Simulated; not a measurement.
ZnNHO at 3 levels of theory: results, times and hardware

ZnNHO has 4 atoms, and is taken here as neutral and with spin multiplicity 1. A run at the CCSD(T)/def2-TZVPP level (140 basis functions) finished in 39 s, on 2 threads of an Arm Neoverse V1.

Neighbour distances: Zn–N 2.26 Å, N–O 1.22 Å, N–H 1.07 Å. Single points, computed with an electronic-structure code. Each one ran with 2 threads of an Arm Neoverse V1.

Method   Basis                       Energy (hartree)  Correlation energy (hartree)  HOMO–LUMO gap (eV)  Dipole (D)  Wall time  Notes
PBE0     def2-TZVPD (137 functions)  −1909.53055       –                             3.12                1.61        2.6 s      also forces
CCSD(T)  def2-TZVPP (140 functions)  −1908.86032       −1.23824                      –                   –           39 s       7 frozen orbitals

No ratio is drawn from the two times, since the runs differ in settings.

Another geometry was used too. Neighbour distances: Zn–N 2.08 Å, N–O 1.25 Å, N–H 1.06 Å. Single point, run with an electronic-structure code. Settings: def2-SVP (64 functions); no search from other starts. r²SCAN-D4 took 1.1 s on 2 threads of an Arm Neoverse V1. Result: energy −1909.41416 hartree.

The CCSD(T)/def2-TZVPP run was launched with:
    dft run input.yaml --threads 2 --pin off --max-ram 4350MiB --events-out events.jsonl --progress --plain --runs-dir runs

Times are wall-clock times, each measured once on a host shared with other jobs, which makes it rough. The program was a development build of December 2026, and later builds may differ in speed. Unless noted, its times include a search for a lower state from other starts. Results belong to these settings; their convergence is not shown here.
